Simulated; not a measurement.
# NaSi: results and run times by method

NaSi has 2 atoms, and is taken here with a charge of +1 and with spin multiplicity 3, which need not be its ground state. A run at the CCSD(T)/def2-QZVPP level (128 basis functions) needed 4.4 s, on 4 threads of an Arm Neoverse V2. Every run below took under a minute.

Neighbour distances: Na–Si 2.70 Å. Single points, computed with an electronic-structure code. Settings: def2-QZVPP (128 functions); unrestricted.

| Method | Energy (hartree) | Correlation energy (hartree) | Wall time | Hardware | Notes |
| --- | --- | --- | --- | --- | --- |
| BLYP | −451.49371 | – | 9.5 s | 1 thread, Arm Neoverse V2 |  |
| PBE | −451.22059 | – | 9.0 s | 1 thread, Arm Neoverse V2 |  |
| B97M-V | −451.36545 | – | 31 s | 1 thread, Arm Neoverse V2 |  |
| r²SCAN | −451.42665 | – | 20 s | 1 thread, Arm Neoverse V2 |  |
| HF | −450.54500 | – | 4.2 s | 1 thread, Arm Neoverse V2 |  |
| B3LYP | −451.51699 | – | 8.5 s | 1 thread, Arm Neoverse V2 |  |
| PBE0 | −451.26155 | – | 4.7 s | 1 thread, Arm Neoverse V2 |  |
| ωB97M-V | −451.44992 | – | 30 s | 1 thread, Arm Neoverse V2 |  |
| B2PLYP | −451.24996 | – | 7.0 s | 1 thread, Arm Neoverse V2 | 10 frozen orbitals |
| CCSD(T) | −450.62414 | −0.07913 | 4.4 s | 4 threads, Arm Neoverse V2 | 10 frozen orbitals |

No ratio to PBE is drawn for the higher levels, because of different hardware or searches for a lower state.

The CCSD(T) run was launched with `dft run in.yaml --threads 4 --pin off --events-out ev --progress --plain --max-ram 9574MiB`.

Times are wall-clock times, each measured once on a shared host, where other jobs can slow it. The times of the program are those of a development build of December 2026. Unless noted, its times include a search for a lower state from other starts. Results belong to these settings; their convergence is not shown here.
